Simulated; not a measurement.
# Timings for Si12N16H: PBE, HSE06 and more

The system is a supercell of composition Si12N16H. A run at the HSE06 level (29 atoms, 1×1×1 shifted k mesh) took 33 s, on one NVIDIA H100 GPU and 2 threads of an AMD EPYC 7R13 (Zen 3), building on an earlier run.

Cell: 29 atoms, edges of 7.663, 7.663 and 5.852 Å, angles of 90°, 90° and 120°, 10.26 Å³ per atom. Single points with forces, run with an electronic-structure code. Settings: a 1×1×1 shifted k mesh; spin-polarised; total moment held. Hardware for each run: one NVIDIA H100 GPU and 2 threads of an AMD EPYC 7R13 (Zen 3).
- PBE (plane waves to 550 eV with PAW (an earlier set)): 6.0 s; gap 2.79 eV, largest force 0.014 eV/Å, net moment 1.00 μB
- r²SCAN (plane waves to 500 eV with PAW (an earlier set)): 3.6 s; gap 3.48 eV, largest force 0.078 eV/Å, net moment 1.00 μB
- HSE06 (plane waves to 420 eV with PAW (an earlier set); started from an earlier run; also populations, field gradients and analysis of states): 33 s; gap 4.49 eV, largest force 0.097 eV/Å, net moment 1.00 μB

No ratio to PBE is drawn for r²SCAN or HSE06, since the runs differ in settings.

Times are wall-clock times, each measured once on a host shared with other jobs, which makes it rough. Other jobs may have used the GPU too. The program was a development build of December 2026, and later builds may differ in speed. With spin, its times can include a search for a lower state. Gaps lie between the cell's highest filled and lowest empty level on the k mesh. The 1×1×1 mesh is coarse, and a denser one would cost more. Results belong to these settings; their convergence is not shown here.
